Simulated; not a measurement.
# How long does CCSD(T) take for C3H8F2Si2?

C3H8F2Si2 has 15 atoms, and is taken here as neutral and with spin multiplicity 1. A run at the CCSD(T)/def2-SVP level (146 basis functions) took 48 s, on 2 threads of an Intel Xeon at 2.7 GHz. Every run below took under a minute.

Neighbour distances include: Si–Si 2.66 Å, Si–F 1.63 Å, Si–C 1.89 to 1.94 Å, C–F 1.40 Å. Single points, computed with an electronic-structure code. Each run used 2 threads of an Intel Xeon at 2.7 GHz.

| Method | Basis | Energy (hartree) | Correlation energy (hartree) | Wall time | Notes |
| --- | --- | --- | --- | --- | --- |
| MP2 | def2-TZVPP (351 functions) | −896.45762 | −1.24853 | 20 s | 15 frozen orbitals |
| CCSD(T) | def2-SVP (146 functions) | −895.68267 | −1.07003 | 48 s | 15 frozen orbitals |

No ratio is drawn from the two times, since the runs differ in settings.

The CCSD(T)/def2-SVP run was launched with `dft run input.yaml --threads 2 --pin off --max-ram 5220MiB --events-out events.jsonl --progress --plain --runs-dir runs`.

Each time is the wall time of a single run on a shared host, where other jobs can slow it. The times of the program are those of a development build of December 2026. Unless noted, its times include a search for a lower state from other starts. Results belong to these settings; their convergence is not shown here.
